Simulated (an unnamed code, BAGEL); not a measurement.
# Timings for GaNH3O: HF and PBE0

GaNH3O has 6 atoms, and is taken here as neutral and with spin multiplicity 2. A run at the PBE0/def2-TZVPD level (158 basis functions) took 7.5 s in the unnamed code, on 1 thread of an Intel Xeon Platinum 8259CL (Cascade Lake). Every run below took under ten seconds.

Neighbour distances: Ga–O 1.71 Å, Ga–N 1.75 Å, O–H 0.97 Å, N–H 1.02 Å. Single point, run with the unnamed code. Settings: def2-TZVPD (158 functions); unrestricted; no search from other starts. PBE0 took 7.5 s on 1 thread of an Intel Xeon Platinum 8259CL (Cascade Lake). Result: energy −2056.26463 hartree.

Another geometry was used too. Neighbour distances: Ga–O 1.80 Å, Ga–N 1.86 Å, O–H 0.96 Å, N–H 1.01 Å. Single point, run with BAGEL 1.2.2. Settings: aug-cc-pVDZ (109 functions); unrestricted; density fitting with qzvpp-jkfit. HF took 2.9 s on 1 thread of an AMD EPYC 9R45 (Zen 5). Result: energy −2054.31919 hartree, dipole 2.07 D.

The PBE0/def2-TZVPD run was launched with `dft run input.yaml --threads 1 --pin off --max-ram 2610MiB --events-out events.jsonl --progress --plain --runs-dir runs`.

Times are wall-clock times, each measured once on a host shared with other jobs, which makes it rough. The unnamed code was a development build of December 2026, and later builds may differ in speed. Results belong to these settings; their convergence is not shown here.
